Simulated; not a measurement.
# What PBEsol and HSE06 cost for YIn3O6

The system is a periodic cell of composition YIn3O6. A run at the HSE06 level (80 atoms, 1×1×1 shifted k mesh) needed 46 s, on one NVIDIA H100 GPU and 4 threads of an AMD EPYC 7R13 (Zen 3). Every run below took under a minute.

Cell: 80 atoms, space group P1, edges of 10.265 Å, angles of 90°, 13.52 Å³ per atom. Single point with forces, populations and analysis of states, computed with an electronic-structure code. Settings: plane waves to 420 eV with PAW; a 1×1×1 shifted k mesh; no spin polarisation; symmetry off. HSE06 took 46 s on one NVIDIA H100 GPU and 4 threads of an AMD EPYC 7R13 (Zen 3). Result: gap 4.04 eV, largest force 0.191 eV/Å.

Starting cell: 80 atoms, space group P1, edges of 10.257 Å, angles of 90°, 13.49 Å³ per atom. Relaxation of the atoms and part of the cell, run with an electronic-structure code. Further output: populations. Settings: plane waves to 420 eV with PAW; a 1×1×1 shifted k mesh; no spin polarisation; symmetry off. PBEsol took 8.3 s on one NVIDIA H100 GPU and 4 threads of an AMD EPYC 7R13 (Zen 3). Result: relaxed volume 13.52 Å³/atom, gap 2.53 eV.

The HSE06 run was launched with `dft run in.yaml --threads 4 --pin off --max-ram 42750MiB --runs-dir r --events-out ev --progress --plain --backend cuda --devices 0, --max-vram 37GiB`.

Each time is the wall time of a single run on a host shared with other jobs, which makes it rough. Other jobs may have used the GPU too. The times of the program are those of a development build of December 2026. Gaps are read on the k mesh, which can miss the band edges. The results hold for the settings shown, and need not be converged.
